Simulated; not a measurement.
# The cost of calculations on C20H12F6O3

C20H12F6O3 has 41 atoms, and is taken here with a charge of +1 and with spin multiplicity 2. A run at the PBE0-D4/def2-TZVP level (971 basis functions) needed 32 s, on one NVIDIA H100 GPU and 2 threads of an AMD EPYC 7R13 (Zen 3). Every run below took under a minute.

Neighbour distances: C–F 1.33 to 1.36 Å, C–O 1.36 to 1.40 Å, C–C 1.40 to 1.51 Å, C–H 1.10 Å. Single points, computed with an electronic-structure code. Settings: def2-TZVP (971 functions); unrestricted; no search from other starts; density fitting. Each one ran with one NVIDIA H100 GPU and 2 threads of an AMD EPYC 7R13 (Zen 3).

| Method | Energy (hartree) | Wall time | Notes |
| --- | --- | --- | --- |
| PBE-D4 | −1592.76677 | 37 s | started from an earlier run |
| BHLYP-D4 | −1593.68662 | 42 s | started from an earlier run |
| PBE0-D4 | −1592.78089 | 32 s |  |

No ratio to PBE-D4 is drawn for BHLYP-D4 or PBE0-D4, because of different settings or a start from an earlier run. A busy host probably lengthened the run of PBE-D4.

The PBE0-D4 run was launched with `dft run in.yaml --threads 2 --pin off --events-out ev --progress --plain --max-ram 32768MiB --backend cuda --devices 0, --max-vram 18GiB`.

Times are wall-clock times, each measured once on a host shared with other jobs, which makes it rough. Other jobs may have used the GPU too. The times of the program are those of a development build of December 2026. The results hold for the settings shown, and need not be converged.
